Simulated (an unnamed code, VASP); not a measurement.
# The cost of calculations on LiScCl4

The system is a crystal of composition LiScCl4. A relaxation of cell and atoms at the r²SCAN+rVV10 level (6 atoms, 6×6×6 k mesh) took 40 min in VASP, with 1 MPI rank on an AMD EPYC (Zen 5).

Starting cell: 6 atoms, space group F-43m, edges of 5.783 Å, angles of 60°, 22.80 Å³ per atom. Relaxation of cell and atoms, computed with VASP 6.6.1. Settings: plane waves to 830 eV with PAW (Cl, Li_sv, Sc_sv); a 6×6×6 k mesh; no spin polarisation. r²SCAN+rVV10 took 40 min with 1 MPI rank on an AMD EPYC (Zen 5). Result: relaxed volume 23.68 Å³/atom, no gap.

The time of r²SCAN+rVV10 includes a first relaxation with PBE, which took 9.7 min.

Starting cell: 6 atoms, space group F-43m, edges of 5.858 Å, angles of 60°, 23.69 Å³ per atom. Relaxation of cell and atoms, run with the unnamed code. Settings: plane waves to 420 eV with PAW; a 4×4×4 k mesh; no spin polarisation; PBEsol. Result: relaxed volume 22.80 Å³/atom, no gap.

Each step of the r²SCAN+rVV10 run was launched with `mpirun -np 1 vasp_std > vasp.out`.

Times are wall-clock times, each measured once on a host shared with other jobs, which makes it rough. Results belong to these settings; their convergence is not shown here.
